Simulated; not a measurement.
# How long does PBE0 take for Cs4CaMg3F12?

The system is a crystal of composition Cs4CaMg3F12. A run at the PBE0 level (20 atoms, 2×2×2 k mesh) took 66 s, on 6 threads of an AMD EPYC 7R43 (Zen 3).

Starting cell: 20 atoms, space group R-3m, edges of 10.566 Å, angles of 34.2°, 16.65 Å³ per atom. Relaxations of cell and atoms, run with an electronic-structure code. Settings: a 4×4×4 k mesh; no spin polarisation. Each run used 6 threads of an AMD EPYC 7R43 (Zen 3).

| Method | Basis | Relaxed volume (Å³/atom) | Gap (eV) | Wall time |
| --- | --- | --- | --- | --- |
| PBE | PAW (an earlier set), 420 eV | 17.64 | 6.75 | 50 s |
| PBEsol | PAW (an earlier set), 420 eV | 16.63 | 6.96 | 38 s |
| r²SCAN | PAW (an earlier set), 500 eV | 16.80 | 7.97 | 52 s |

No ratio to PBE is drawn for r²SCAN, since the runs differ in settings.

Another cell: 20 atoms, space group R-3m, edges of 10.601 Å, angles of 34.2°, 16.80 Å³ per atom. Single point with forces, stress, DOS, Bader charges, populations and fields on a grid, computed with an electronic-structure code. Settings: plane waves to 420 eV with PAW (an earlier set); a 2×2×2 k mesh; no spin polarisation. PBE0 took 66 s on 6 threads of an AMD EPYC 7R43 (Zen 3). Result: gap 9.96 eV, pressure 0.8 GPa, largest force 0.033 eV/Å.

The PBE0 run was launched with `dft run input.yaml --threads 6 --pin off --max-ram 14336MiB --backend cpu --events-out ev --progress --plain --runs-dir out`.

Times are wall-clock times, each measured once on a shared host, where other jobs can slow it. The times of the program are those of a development build of December 2026. Gaps are read on the k mesh, which can miss the band edges. The results hold for the settings shown, and need not be converged.
